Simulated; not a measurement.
# Timings for MoCo: PBE, r²SCAN and more

The system is a crystal of composition MoCo. A run at the r²SCAN level (2 atoms, 20×20×16 k mesh) took 73 s, on 1 thread of an Intel Xeon at 2.7 GHz. Every run below took under five minutes.

Cell: 2 atoms, space group P4/mmm, edges of 2.642, 2.642 and 3.707 Å, angles of 90°, 12.93 Å³ per atom. Single points with forces, stress, bands on a path, DOS, Bader charges and populations, run with an electronic-structure code. Settings: a 20×20×16 k mesh; no spin polarisation. Each one ran with 1 thread of an Intel Xeon at 2.7 GHz.

| Method | Basis | Gap (eV) | Pressure (GPa) | Wall time | Notes |
| --- | --- | --- | --- | --- | --- |
| LDA | PAW, 420 eV | none | −15.2 | 47 s | also fields on a grid |
| PBE | PAW, 420 eV | none | 0.0 | 51 s | also fields on a grid |
| r²SCAN | PAW, 500 eV | none | −5.7 | 73 s |  |

No ratio to PBE is drawn for r²SCAN, since the runs differ in settings.

The r²SCAN run was launched with `dft run input.yaml --threads 1 --pin off --max-ram 2560MiB --backend cpu --events-out ev --progress --plain --runs-dir out`.

Each time is the wall time of a single run on a host shared with other jobs, which makes it rough. The program was a development build of December 2026, and later builds may differ in speed. Results belong to these settings; their convergence is not shown here.
